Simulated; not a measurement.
# The cost of calculations on C18H14OS2

C18H14OS2 has 35 atoms, and is taken here as neutral and with spin multiplicity 3, which need not be its ground state. A run at the PBE0-D4/def2-TZVP level (747 basis functions) took 42 s, on one NVIDIA H100 GPU and 2 threads of an AMD EPYC 7R13 (Zen 3).

Neighbour distances include: S–O 1.97 Å, C–S 1.77 to 1.97 Å, C–C 1.40 to 1.41 Å, O–H 0.98 Å. Single points, computed with an electronic-structure code. Settings: def2-TZVP (747 functions); unrestricted; no search from other starts; density fitting. Hardware for each run: one NVIDIA H100 GPU and 2 threads of an AMD EPYC 7R13 (Zen 3).

| Method | Energy (hartree) | Wall time | Notes |
| --- | --- | --- | --- |
| PBE-D4 | −1564.80837 | 28 s | started from an earlier run |
| PBE0-D4 | −1564.89258 | 42 s |  |

No cost ratio is given, since the runs differ in settings.

The PBE0-D4 run was launched with `dft run in.yaml --threads 2 --pin off --events-out ev --progress --plain --max-ram 32768MiB --backend cuda --devices 0, --max-vram 18GiB`.

Each time is the wall time of a single run on a shared host, where other jobs can slow it. Other jobs may have used the GPU too. The times of the program are those of a development build of December 2026. Results belong to these settings; their convergence is not shown here.
